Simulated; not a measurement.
# CBGe: results and run times by method

CBGe has 3 atoms, and is taken here as neutral and with spin multiplicity 4, which need not be its ground state. A run at the CCSDT(Q)/cc-pVDZ level (55 basis functions) took 1.8 min, on 1 thread of an Arm Neoverse V1. Every run below took under five minutes.

Neighbour distances: B–Ge 2.02 Å, B–C 1.40 Å. Single points, run with an electronic-structure code.

| Method | Basis | Energy (hartree) | Correlation energy (hartree) | Wall time | Hardware | Notes |
| --- | --- | --- | --- | --- | --- | --- |
| PBE | cc-pVDZ (55 functions) | −2139.26117 | – | 18 s | 1 thread, Arm Neoverse V1 | unrestricted |
| r²SCAN | cc-pVDZ (55 functions) | −2139.61582 | – | 49 s | 1 thread, Arm Neoverse V1 | unrestricted |
| HF | cc-pVDZ (55 functions) | −2137.69076 | – | 7.0 s | 1 thread, Arm Neoverse V1 | unrestricted |
| HSE06 | cc-pVDZ (55 functions) | −2139.31285 | – | 13 s | 1 thread, Arm Neoverse V1 | unrestricted |
| PBE0 | cc-pVDZ (55 functions) | −2139.31559 | – | 4.3 s | 1 thread, Arm Neoverse V1 | unrestricted |
| ωB97M-V | cc-pVDZ (55 functions) | −2139.52167 | – | 55 s | 1 thread, Arm Neoverse V1 | unrestricted |
| PBE-QIDH | cc-pVDZ (55 functions) | −2138.89226 | – | 11 s | 1 thread, Arm Neoverse V1 | 16 frozen orbitals; unrestricted |
| RPA@PBE | cc-pVDZ (55 functions) | −2138.03798 | −0.41750 | 18 s | 1 thread, Arm Neoverse V1 | 16 frozen orbitals; unrestricted |
| MRCISD+Q(7,5) | STO-3G (28 functions) | −2113.38018 | – | 9.0 s | 1 thread, Arm Neoverse V1 | frozen core; restricted open-shell |
| CCSD(T) | cc-pVDZ (55 functions) | −2137.92706 | −0.23630 | 43 s | 1 thread, Arm Neoverse V1 | 16 frozen orbitals; unrestricted |
| CCSD(T) | cc-pVTZ (103 functions) | −2138.05470 | −0.28180 | 34 s | 1 × NVIDIA H100 + 2 threads, AMD EPYC 7R13 (Zen 3) | 16 frozen orbitals; unrestricted; also forces |
| CCSDT(Q) | cc-pVDZ (55 functions) | −2137.93739 | −0.24662 | 1.8 min | 1 thread, Arm Neoverse V1 | 16 frozen orbitals; unrestricted |

No ratio to PBE/cc-pVDZ is drawn for the higher levels, because of different hardware or settings or searches for a lower state. ⟨S²⟩ of the unrestricted determinant reaches 4.25, against 3.75 for a pure spin state. CCSDT(Q)/cc-pVDZ lies 10.33 millihartree below CCSD(T)/cc-pVDZ. The T1 diagnostic reaches 0.084, so coupled cluster is less dependable here than usual.

Another geometry was used too. Neighbour distances: B–Ge 2.01 Å, B–C 1.43 Å. The geometry need not be a minimum. Single points, computed with an electronic-structure code. Each run used 1 thread of an Arm Neoverse V1.

| Method | Basis | Energy (hartree) | Correlation energy (hartree) | Wall time | Notes |
| --- | --- | --- | --- | --- | --- |
| PBE | cc-pVDZ (55 functions) | −2139.26181 | – | 26 s | unrestricted |
| MP2 | 6-31G (47 functions) | −2137.47382 | −0.13330 | 13 s | 16 frozen orbitals; restricted open-shell; also forces |

No ratio is drawn from the two times, since the runs differ in settings.

The CCSDT(Q)/cc-pVDZ run was launched with `dft run in.yaml --threads 1 --pin off --events-out ev --progress --plain --max-ram 2393MiB`.

Times are wall-clock times, each measured once on a shared host, where other jobs can slow it. Other jobs may have used the GPU too. The program was a development build of December 2026, and later builds may differ in speed. Unless noted, its times include a search for a lower state from other starts. The results hold for the settings shown, and need not be converged.
